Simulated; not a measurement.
# What HF and r²SCAN cost for GaSi2HCl

GaSi2HCl has 5 atoms, and is taken here with a charge of −1 and with spin multiplicity 1. A run at the r²SCAN-D4/def2-SVPD level (121 basis functions) needed 3.3 s, on 2 threads of an Arm Neoverse V2. Every run below took under ten seconds.

Neighbour distances: Ga–Cl 2.36 Å, Ga–Si 2.61 Å, Si–Si 2.18 Å. No bond of normal length joins GaSi2Cl and H, which come within 2.39 Å. Single points, computed with an electronic-structure code. Each run used 2 threads of an Arm Neoverse V2.
- r²SCAN-D4 (def2-SVPD, 121 functions; no search from other starts): 3.3 s; energy −2963.97351 hartree, HOMO–LUMO gap 0.73 eV
- HF (STO-3G, 46 functions): 1.3 s; energy −2926.88683 hartree

No ratio is drawn from the two times, since the runs differ in settings.

The r²SCAN-D4/def2-SVPD run was launched with `dft run input.yaml --threads 2 --pin off --max-ram 4350MiB --events-out events.jsonl --progress --plain --runs-dir runs`.

Each time is the wall time of a single run on a shared host, where other jobs can slow it. The program was a development build of December 2026, and later builds may differ in speed. Unless noted, its times include a search for a lower state from other starts. The results hold for the settings shown, and need not be converged.
